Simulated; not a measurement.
# What r²SCAN and CCSD(T) cost for C3H5ClGeN2

C3H5ClGeN2 (SMILES Clc1nc[nH][c]1[GeH3]) has 12 atoms, and is taken here as neutral and with spin multiplicity 1. A run at the CCSD(T)/def2-SVP level (145 basis functions) finished in 1.7 min, on 2 threads of an Intel Xeon at 2.5 GHz (Skylake/Cascade Lake). Every run below took under five minutes.

Neighbour distances include: Ge–C 1.94 Å, C–Cl 1.73 Å, C–N 1.32 to 1.39 Å, C–C 1.39 Å. Single points, computed with an electronic-structure code. Hardware for each run: 2 threads of an Intel Xeon at 2.5 GHz (Skylake/Cascade Lake).

| Method | Basis | Energy (hartree) | Correlation energy (hartree) | Wall time | Notes |
| --- | --- | --- | --- | --- | --- |
| MP2 | def2-TZVPP (315 functions) | −2761.67960 | −1.32553 | 45 s | 19 frozen orbitals |
| CCSD(T) | def2-SVP (145 functions) | −2760.84017 | −1.16134 | 1.7 min | 19 frozen orbitals |

No ratio is drawn from the two times, since the runs differ in settings.

Another geometry was used too. Neighbour distances include: Ge–C 1.92 Å, C–Cl 1.69 Å, C–N 1.31 to 1.37 Å, C–C 1.37 Å. Single point, run with an electronic-structure code. Settings: def2-SVP (145 functions); no search from other starts. r²SCAN-D4 took 8.4 s on 2 threads of an Intel Xeon at 2.5 GHz (Skylake/Cascade Lake). Result: energy −2763.29041 hartree, HOMO–LUMO gap 5.08 eV.

The CCSD(T)/def2-SVP run was launched with `dft run input.yaml --threads 2 --pin off --max-ram 5220MiB --events-out events.jsonl --progress --plain --runs-dir runs`.

Times are wall-clock times, each measured once on a host shared with other jobs, which makes it rough. The times of the program are those of a development build of December 2026. Unless noted, its times include a search for a lower state from other starts. The results hold for the settings shown, and need not be converged.
